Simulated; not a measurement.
# Timings for W2Co: PBE, PBE0 and more

W2Co has 3 atoms, and is taken here with a charge of −1 and with spin multiplicity 1. A run at the PBE0-D4/def2-TZVPD level (134 basis functions) finished in 3.0 s, on 4 threads of an Arm Neoverse V2, building on an earlier run. Every run below took under ten seconds.

Neighbour distances: W–W 2.16 Å, W–Co 2.31 Å. Single points, computed with an electronic-structure code. Settings: def2-TZVPD (134 functions); no search from other starts; core potential; started from an earlier run. Each run used 4 threads of an Arm Neoverse V2.

| Method | Energy (hartree) | HOMO–LUMO gap (eV) | Wall time |
| --- | --- | --- | --- |
| LDA | −1514.14452 | – | 0.90 s |
| PBE-D4 | −1516.73377 | – | 1.6 s |
| r²SCAN-D4 | −1516.86768 | 0.19 | 3.7 s |
| HF | −1513.70469 | 4.13 | 2.8 s |
| LC-ωPBE | −1516.49366 | 4.67 | 5.5 s |
| PBE0-D4 | −1516.51088 | 1.51 | 3.0 s |
| r²SCANh-D4 | −1516.76303 | 0.99 | 3.8 s |

No ratio to PBE-D4 is drawn for the higher levels, because of a start from an earlier run. The highest filled level lies above zero in at least one run, where the extra charge is then held only by the finite basis.

The PBE0-D4 run was launched with `dft run in.yaml --threads 4 --pin off --events-out ev --progress --plain --max-ram 3916MiB`.

Times are wall-clock times, each measured once on a shared host, where other jobs can slow it. The program was a development build of December 2026, and later builds may differ in speed. Results belong to these settings; their convergence is not shown here.
